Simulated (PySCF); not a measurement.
# Timings for Si4S4F8: KT3, ωB97X and more

Si4S4F8 (SMILES F[Si]1(F)S[Si](F)(F)S[Si](F)(F)S[Si](F)(F)S1) has 16 atoms, and is taken here as neutral and with spin multiplicity 1. An NMR calculation at the ωB97X/LANL2DZ level (136 basis functions) needed 60 s in PySCF, on 1 thread of an Arm Neoverse N1. Every run below took under five minutes.

Neighbour distances: Si–S 2.13 to 2.14 Å, Si–F 1.58 to 1.59 Å. NMR calculations, run with PySCF 2.14.0 (with in-house routines). Settings: density fitting.

| Method | Basis | HOMO–LUMO gap (eV) | Wall time | Hardware | Notes |
| --- | --- | --- | --- | --- | --- |
| KT3 | pcSseg-1 (328 functions) | 5.03 | 32 s | 1 thread, Arm Neoverse N1 |  |
| OPBE | pcSseg-1 (328 functions) | 5.16 | 16 s | 1 thread, Arm Neoverse V1 |  |
| ωB97X | LANL2DZ (136 functions) | 11.06 | 60 s | 1 thread, Arm Neoverse N1 | continuum solvent, chloroform |

No ratio to KT3/pcSseg-1 is drawn for ωB97X/LANL2DZ, since the runs differ in settings.

Times are wall-clock times, each measured once on a shared host, where other jobs can slow it. Results belong to these settings; their convergence is not shown here.
